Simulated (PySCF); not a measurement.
# C5H10N2 at 2 levels of theory: results, times and hardware

C5H10N2 (SMILES CC=NN=CCC) has 17 atoms, and is taken here as neutral and with spin multiplicity 1. A TDDFT calculation at the B3LYP/def2-SVPD level (220 basis functions) finished in 37 s in PySCF, on 1 thread of an Arm Neoverse V1.

Neighbour distances: N–N 1.29 Å, C–N 1.27 to 1.28 Å, C–C 1.53 to 1.56 Å, C–H 1.10 to 1.28 Å. TDDFT calculation with polarisability and fields on a grid, run with PySCF 2.14.0 (with in-house routines). Settings: def2-SVPD (220 functions); density fitting. B3LYP (5 singlets and 2 triplets) took 37 s on 1 thread of an Arm Neoverse V1. Result: lowest singlet excitation 4.42 eV, HOMO–LUMO gap 5.73 eV.

The geometry is the same as above. NMR calculation with field gradients and fields on a grid, computed with PySCF 2.14.0 (with in-house routines). Settings: pcSseg-1 (169 functions); density fitting. PBE0 took 27 s on 1 thread of an Arm Neoverse V1. Result: mean C shielding 112.9 ppm, mean H shielding 26.98 ppm, HOMO–LUMO gap 6.30 eV.

Each time is the wall time of a single run on a host shared with other jobs, which makes it rough. Results belong to these settings; their convergence is not shown here.
